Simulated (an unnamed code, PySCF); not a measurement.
How long does CCSD(T) take for C2H8OSSi2?

C2H8OSSi2 (SMILES C=CO[SiH2]S[SiH3]) has 14 atoms, and is taken here as neutral and with spin multiplicity 1. A run at the CCSD(T)/def2-SVP level (136 basis functions) finished in 18 s in the unnamed code, on 4 threads of an Arm Neoverse V1.

Neighbour distances include: Si–S 2.13 to 2.14 Å, Si–O 1.61 Å, C–O 1.34 Å, C–C 1.32 Å. NMR calculations, run with PySCF 2.14.0 (with in-house routines). Settings: pcSseg-1 (163 functions); density fitting. Each run used 1 thread of an Arm Neoverse N1.

Method  Mean C shielding (ppm)  Mean H shielding (ppm)  HOMO–LUMO gap (eV)  Notes
KT2     68.2                    26.50                   4.95                continuum solvent, tetrahydrofuran; also field gradients and a triplet excitation
PBE0    61.1                    26.70                   7.05

Another geometry was used too. Neighbour distances include: Si–S 2.15 to 2.16 Å, Si–O 1.68 Å, C–O 1.36 Å, C–C 1.34 Å. Single points, run with the unnamed code. Each run used 4 threads of an Arm Neoverse V1.

Method   Basis                       Energy (hartree)  Correlation energy (hartree)  Wall time  Notes
MP2      def2-TZVPP (331 functions)  −1131.80159       −0.98324                      13 s       18 frozen orbitals
CCSD(T)  def2-SVP (136 functions)    −1131.16401       −0.87511                      18 s       18 frozen orbitals

No cost ratio is given, since the runs differ in settings.

Another geometry was used too. Neighbour distances include: Si–S 2.12 to 2.16 Å, Si–O 1.63 Å, C–O 1.35 Å, C–C 1.32 Å. Single point, computed with the unnamed code. Settings: def2-SVP (136 functions); no search from other starts. r²SCAN-D4 took 1.9 s on 4 threads of an Arm Neoverse V1. Result: energy −1132.88172 hartree.

The CCSD(T)/def2-SVP run was launched with:
    dft run input.yaml --threads 4 --pin off --max-ram 7830MiB --events-out events.jsonl --progress --plain --runs-dir runs

Each time is the wall time of a single run on a host shared with other jobs, which makes it rough. The times of the unnamed code are those of a development build of December 2026. Unless noted, its times include a search for a lower state from other starts. Results belong to these settings; their convergence is not shown here.
